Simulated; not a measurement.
# What PBE and PBE0 cost for C7H8N2

C7H8N2 (SMILES CN=Cc1ccccn1) has 17 atoms, and is taken here as neutral and with spin multiplicity 1. A geometry optimisation at the PBE0-D4/def2-TZVP level (327 basis functions) finished in 11 min, on 4 threads of an AMD EPYC (Zen 3).

Neighbour distances at the start: C–N 1.28 to 1.45 Å, C–C 1.40 to 1.48 Å, C–H 1.10 to 1.12 Å. Geometry optimisations, computed with an electronic-structure code. Each run used 4 threads of an AMD EPYC (Zen 3).

| Method | Basis | Energy (hartree) | Dipole (D) | Wall time |
| --- | --- | --- | --- | --- |
| PBE-D4 | def2-SVP (166 functions) | −380.30758 | 0.96 | 3.8 min |
| HF | 6-31G* (151 functions) | −378.61736 | 0.94 | 2.8 min |
| PBE0-D4 | def2-TZVP (327 functions) | −380.74112 | 1.01 | 11 min |

No ratio to PBE-D4/def2-SVP is drawn for PBE0-D4/def2-TZVP, since the runs differ in settings.

The PBE0-D4/def2-TZVP run was launched with `dft run input.yaml --threads 4 --pin off --max-ram 10240MiB --backend cpu --events-out ev --progress --plain --runs-dir out`.

Times are wall-clock times, each measured once on a host shared with other jobs, which makes it rough. The program was a development build of December 2026, and later builds may differ in speed. Unless noted, its times include a search for a lower state from other starts. The results hold for the settings shown, and need not be converged.
